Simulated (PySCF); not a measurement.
How long does r²SCAN take for CHoO3?

CHoO3 has 5 atoms, and is taken here with a charge of +1 and with spin multiplicity 1. A run at the r²SCAN level (89 basis functions) took 5.0 s in PySCF, on 2 threads of an Arm Neoverse V1, building on an earlier run.

Neighbour distances: Ho–O 1.99 Å, Ho–C 2.50 Å, C–O 1.17 to 1.38 Å. Single points with forces, computed with PySCF 2.14.0. Settings: Ho lcecp-1-SVP with ECP56, O def2-SVP, C def2-SVP (89 functions); density fitting; 10 f electrons in the core, outside the multiplicity; started from an earlier run. Each one ran with 2 threads of an Arm Neoverse V1.

Method  Energy (hartree)  HOMO–LUMO gap (eV)  Wall time
PBE     −300.81694        1.93                4.1 s
r²SCAN  −300.95815        2.77                5.0 s

No cost ratio is given, because of a start from an earlier run.

The r²SCAN run was launched with:
    OMP_NUM_THREADS=2 python run.py

Each time is the wall time of a single run on a shared host, where other jobs can slow it. Results belong to these settings; their convergence is not shown here.
